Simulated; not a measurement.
What HF and r²SCAN cost for C4H4F2S

C4H4F2S (SMILES C=C(C=S)C(F)F) has 11 atoms, and is taken here as neutral and with spin multiplicity 1. A run at the r²SCAN-D4/def2-SVP level (122 basis functions) finished in 2.6 s, on 2 threads of an Arm Neoverse V1. Every run below took under ten seconds.

Neighbour distances: C–S 1.63 Å, C–F 1.36 Å, C–C 1.34 to 1.51 Å, C–H 1.08 to 1.10 Å. Single points, computed with an electronic-structure code. Hardware for each run: 2 threads of an Arm Neoverse V1.

Method     Basis                     Energy (hartree)  Wall time  Notes
r²SCAN-D4  def2-SVP (122 functions)  −752.06777        2.6 s      no search from other starts
HF         STO-3G (43 functions)     −741.10464        0.42 s

No ratio is drawn from the two times, since the runs differ in settings.

The r²SCAN-D4/def2-SVP run was launched with:
    dft run input.yaml --threads 2 --pin off --max-ram 4350MiB --events-out events.jsonl --progress --plain --runs-dir runs

Each time is the wall time of a single run on a host shared with other jobs, which makes it rough. The times of the program are those of a development build of December 2026. Unless noted, its times include a search for a lower state from other starts. The results hold for the settings shown, and need not be converged.
